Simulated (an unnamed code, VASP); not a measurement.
# How long does r²SCAN take for YAsSe?

The system is a crystal of composition YAsSe. A relaxation of cell and atoms at the r²SCAN+rVV10 level (12 atoms, 2×6×6 k mesh) finished in 3.8 min in the unnamed code, on 4 threads of an Intel Xeon Platinum 8488C (Sapphire Rapids).

Starting cell: 12 atoms, space group Pnma, edges of 17.302, 3.858 and 3.880 Å, angles of 90°, 21.58 Å³ per atom. Relaxation of cell and atoms, computed with the unnamed code. Settings: plane waves to 500 eV with PAW; a 2×6×6 k mesh; no spin polarisation. r²SCAN+rVV10 took 3.8 min on 4 threads of an Intel Xeon Platinum 8488C (Sapphire Rapids). Result: relaxed volume 22.21 Å³/atom, gap 0.45 eV.

The cell is the same as at the start above. Single point with forces and stress, run with VASP 6.6.1. Settings: plane waves to 500 eV with PAW (As, Se, Y_sv); a 2×6×6 k mesh; no spin polarisation; PBEsol. Result: gap 0.17 eV, pressure 0.1 GPa, largest force 0.035 eV/Å.

The r²SCAN+rVV10 run was launched with `dft run input.yaml --threads 4 --pin off --max-ram 4608MiB --backend cpu --events-out ev --progress --plain --runs-dir out`.

Each time is the wall time of a single run on a host shared with other jobs, which makes it rough. The unnamed code was a development build of December 2026, and later builds may differ in speed. Gaps are read on the k mesh, which can miss the band edges. The results hold for the settings shown, and need not be converged.
